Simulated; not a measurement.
# How long does CCSD(T) take for C3H7AlS?

C3H7AlS (SMILES C=[C]([AlH2])SC) has 12 atoms, and is taken here as neutral and with spin multiplicity 1. A run at the CCSD(T)/def2-TZVPP level (275 basis functions) finished in 2.9 min, on 4 threads of an Arm Neoverse V1. Every run below took under five minutes.

Neighbour distances include: C–S 1.75 to 1.80 Å, Al–C 1.95 Å, C–C 1.35 Å, Al–H 1.58 to 1.59 Å. Single points, run with an electronic-structure code. Each run used 4 threads of an Arm Neoverse V1.

| Method | Basis | Energy (hartree) | Correlation energy (hartree) | HOMO–LUMO gap (eV) | Dipole (D) | Wall time | Notes |
| --- | --- | --- | --- | --- | --- | --- | --- |
| PBE-D4 | def2-TZVPP (275 functions) | −758.70890 | – | 2.60 | 0.89 | 3.1 s | also forces |
| r²SCAN-D4 | def2-TZVPP (275 functions) | −759.04749 | – | 2.99 | 0.93 | 6.0 s | also forces |
| B3LYP-D4 | def2-TZVPP (275 functions) | −759.24072 | – | 4.00 | 0.90 | 6.5 s | also forces |
| PBE0-D4 | def2-TZVPP (275 functions) | −758.78013 | – | 4.40 | – | 3.9 s |  |
| ωB97X-V | def2-TZVPP (275 functions) | −759.03976 | – | 8.51 | – | 9.5 s |  |
| B2PLYP | def2-TZVPP (275 functions) | −758.81739 | – | – | – | 7.0 s | 13 frozen orbitals |
| MP2 | def2-QZVPP (521 functions) | −757.98535 | −0.81073 | – | – | 31 s | 13 frozen orbitals |
| CCSD(T) | def2-TZVPP (275 functions) | −758.00009 | −0.84933 | – | – | 2.9 min | 13 frozen orbitals |

On like hardware and at like settings, r²SCAN-D4/def2-TZVPP took about 2.0 times as long as PBE-D4/def2-TZVPP, and B3LYP-D4/def2-TZVPP about 2.1 times. No ratio to PBE-D4/def2-TZVPP is drawn for the other higher levels, since the runs differ in settings.

The CCSD(T)/def2-TZVPP run was launched with `dft run in.yaml --threads 4 --pin off --events-out ev --progress --plain --max-ram 10444MiB`.

Each time is the wall time of a single run on a host shared with other jobs, which makes it rough. The times of the program are those of a development build of December 2026. Unless noted, its times include a search for a lower state from other starts. Results belong to these settings; their convergence is not shown here.
